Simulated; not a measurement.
# Ga64SbAs63: results and run times by method

The system is a supercell of composition Ga64SbAs63. A run at the HSE06 level (128 atoms, 1×1×1 k mesh) finished in 69 s, on one NVIDIA H100 GPU and 4 threads of an AMD EPYC 7R13 (Zen 3), building on an earlier run. Every run below took under five minutes.

Cell: 128 atoms, edges of 16.023 Å, angles of 60°, 22.72 Å³ per atom. Single points with forces, run with an electronic-structure code. Settings: no spin polarisation. Hardware for each run: one NVIDIA H100 GPU and 4 threads of an AMD EPYC 7R13 (Zen 3).
- PBE (plane waves to 420 eV with PAW (an earlier set); 2×2×2 shifted mesh; started from an earlier run; also populations and analysis of states): 77 s; gap 1.07 eV, largest force 0.024 eV/Å
- r²SCAN (plane waves to 500 eV with PAW (an earlier set); 2×2×2 shifted mesh): 32 s; gap 1.44 eV, largest force 0.044 eV/Å
- HSE06 (plane waves to 420 eV with PAW (an earlier set); 1×1×1 mesh; started from an earlier run; also populations and analysis of states): 69 s; gap 1.41 eV, largest force 0.048 eV/Å

No ratio to PBE is drawn for r²SCAN or HSE06, since the runs differ in settings.

Each time is the wall time of a single run on a shared host, where other jobs can slow it. Other jobs may have used the GPU too. The times of the program are those of a development build of December 2026. Gaps lie between the cell's highest filled and lowest empty level on the k mesh. The results hold for the settings shown, and need not be converged.
